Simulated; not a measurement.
# How long does r²SCANh take for C6H10O?

C6H10O (SMILES CC(=O)C=C(C)C) has 17 atoms, and is taken here as neutral and with spin multiplicity 3, which need not be its ground state. A run at the r²SCANh/def2-TZVPD level (352 basis functions) needed 52 s, on one NVIDIA H100 GPU and 2 threads of an AMD EPYC 7R13 (Zen 3). Every run below took under a minute.

Neighbour distances: C–O 1.21 Å, C–C 1.34 to 1.51 Å, C–H 1.09 to 1.10 Å. Single points, run with an electronic-structure code. Settings: unrestricted.

| Method | Basis | Energy (hartree) | Dipole (D) | Wall time | Hardware | Notes |
| --- | --- | --- | --- | --- | --- | --- |
| B3LYP5 | aug-cc-pVDZ (251 functions) | −309.59136 | – | 36 s | 2 threads, AMD EPYC 7R13 (Zen 3) |  |
| revPBE0 | def2-SVP (148 functions) | −309.39434 | 1.44 | 10 s | 2 threads, AMD EPYC 7R13 (Zen 3) | also forces |
| r²SCANh | def2-TZVPD (352 functions) | −309.67911 | 1.41 | 52 s | 1 × NVIDIA H100 + 2 threads, AMD EPYC 7R13 (Zen 3) | also forces |

No ratio to B3LYP5/aug-cc-pVDZ is drawn for revPBE0/def2-SVP or r²SCANh/def2-TZVPD, since the runs differ in hardware or settings.

The r²SCANh/def2-TZVPD run was launched with `dft run in.yaml --threads 2 --pin off --events-out ev --progress --plain --max-ram 32768MiB --backend cuda --devices 0, --max-vram 18GiB`.

Each time is the wall time of a single run on a host shared with other jobs, which makes it rough. Other jobs may have used the GPU too. The program was a development build of December 2026, and later builds may differ in speed. Unless noted, its times include a search for a lower state from other starts. The results hold for the settings shown, and need not be converged.
